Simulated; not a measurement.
# How long does r²SCAN take for CH4BrSi2?

CH4BrSi2 (SMILES Br[SiH]1C[SiH]1) has 8 atoms, and is taken here as neutral and with spin multiplicity 2. A run at the r²SCAN-D4/def2-SVP level (102 basis functions) finished in 2.9 s, on 2 threads of an Intel Xeon Platinum 8375C (Ice Lake). Every run below took under ten seconds.

Neighbour distances include: Si–Br 2.27 Å, Si–Si 2.30 Å, Si–C 1.93 Å, Si–H 1.47 to 1.48 Å. Single points, run with an electronic-structure code. Settings: unrestricted. Each one ran with 2 threads of an Intel Xeon Platinum 8375C (Ice Lake).

| Method | Basis | Energy (hartree) | Wall time | Notes |
| --- | --- | --- | --- | --- |
| r²SCAN-D4 | def2-SVP (102 functions) | −3193.00660 | 2.9 s | no search from other starts |
| HF | STO-3G (45 functions) | −3155.54460 | 0.85 s |  |

No cost ratio is given, since the runs differ in settings.

The r²SCAN-D4/def2-SVP run was launched with `dft run input.yaml --threads 2 --pin off --max-ram 4350MiB --events-out events.jsonl --progress --plain --runs-dir runs`.

Times are wall-clock times, each measured once on a shared host, where other jobs can slow it. The times of the program are those of a development build of December 2026. Unless noted, its times include a search for a lower state from other starts. Results belong to these settings; their convergence is not shown here.
